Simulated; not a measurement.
# Timings for C4H7GaO2: r²SCAN, CCSD(T) and more

C4H7GaO2 (SMILES [CH3][GaH-]1[O]C=CC=[O+]1) has 14 atoms, and is taken here as neutral and with spin multiplicity 1. A run at the CCSD(T)/def2-SVP level (151 basis functions) took 44 s, on 4 threads of an Arm Neoverse V2. Every run below took under a minute.

Neighbour distances include: Ga–O 1.97 Å, Ga–C 1.96 Å, C–O 1.27 Å, C–C 1.40 Å. Single points, computed with an electronic-structure code. Each run used 4 threads of an Arm Neoverse V2.
- PBE0 (def2-SVPD, 220 functions; also forces): 7.2 s; energy −2230.92627 hartree, HOMO–LUMO gap 5.02 eV, dipole 2.65 D
- MP2 (def2-TZVPP, 332 functions; 15 frozen orbitals): 9.0 s; energy −2230.03099 hartree, correlation energy −1.34180 hartree
- CCSD(T) (def2-SVP, 151 functions; 15 frozen orbitals): 44 s; energy −2229.27374 hartree, correlation energy −1.18610 hartree

No ratio to PBE0/def2-SVPD is drawn for MP2/def2-TZVPP or CCSD(T)/def2-SVP, since the runs differ in settings.

Another geometry was used too. Neighbour distances include: Ga–O 1.98 Å, Ga–C 2.02 Å, C–O 1.26 Å, C–C 1.39 Å. Single point, computed with an electronic-structure code. Settings: def2-SVP (151 functions); no search from other starts. r²SCAN-D4 took 2.2 s on 4 threads of an Arm Neoverse V2. Result: energy −2231.33614 hartree.

The CCSD(T)/def2-SVP run was launched with `dft run input.yaml --threads 4 --pin off --max-ram 7830MiB --events-out events.jsonl --progress --plain --runs-dir runs`.

Times are wall-clock times, each measured once on a host shared with other jobs, which makes it rough. The times of the program are those of a development build of December 2026. Unless noted, its times include a search for a lower state from other starts. The results hold for the settings shown, and need not be converged.
